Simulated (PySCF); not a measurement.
# How long does PBE0 take for CH11NOSi3?

CH11NOSi3 (SMILES CN[SiH]([SiH3])O[SiH3]) has 17 atoms, and is taken here as neutral and with spin multiplicity 1. A TDDFT calculation at the PBE0/def2-SVPD level (223 basis functions) took 29 s in PySCF, on 1 thread of an Arm Neoverse V2. Every run below took under a minute.

Neighbour distances include: Si–Si 2.31 Å, Si–O 1.61 to 1.63 Å, Si–N 1.73 Å, C–N 1.44 Å. TDDFT calculations with polarisability, computed with PySCF 2.14.0 (with in-house routines). Settings: def2-SVPD (223 functions); density fitting. Each one ran with 1 thread of an Arm Neoverse V2.
- PBE0 (6 singlets and 2 triplets): 29 s; lowest singlet excitation 5.42 eV, HOMO–LUMO gap 6.59 eV
- mPW1PW91 (3 singlets and 5 triplets): 28 s; lowest singlet excitation 5.46 eV, HOMO–LUMO gap 6.64 eV

No cost ratio is given, since the runs differ in settings.

Each time is the wall time of a single run on a shared host, where other jobs can slow it. Results belong to these settings; their convergence is not shown here.
